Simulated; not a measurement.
# The cost of calculations on BSiH3SeS

BSiH3SeS has 7 atoms, and is taken here with a charge of +1 and with spin multiplicity 2. A run at the ωB97M-V/6-31G* level (88 basis functions) needed 2.1 min, on 2 threads of an Arm Neoverse V2. Every run below took under five minutes.

Neighbour distances include: Si–Se 2.26 Å, Si–S 2.17 Å, B–S 1.77 Å, B–Si 1.93 Å. Single points with forces, run with an electronic-structure code. Settings: unrestricted. Hardware for each run: 2 threads of an Arm Neoverse V2.
- BLYP-D3(BJ)-ATM (def2-SVPD, 136 functions): 22 s; energy −3115.11995 hartree
- PBE-D3(BJ)-ATM (def2-TZVPP, 205 functions): 15 s; energy −3114.92951 hartree
- ωB97M-V (6-31G*, 88 functions): 2.1 min; energy −3115.07017 hartree

No ratio to PBE-D3(BJ)-ATM/def2-TZVPP is drawn for ωB97M-V/6-31G*, since the runs differ in settings.

The ωB97M-V/6-31G* run was launched with `dft run in.yaml --threads 2 --pin off --events-out ev --progress --plain --max-ram 4352MiB`.

Each time is the wall time of a single run on a host shared with other jobs, which makes it rough. The program was a development build of December 2026, and later builds may differ in speed. Unless noted, its times include a search for a lower state from other starts. The results hold for the settings shown, and need not be converged.
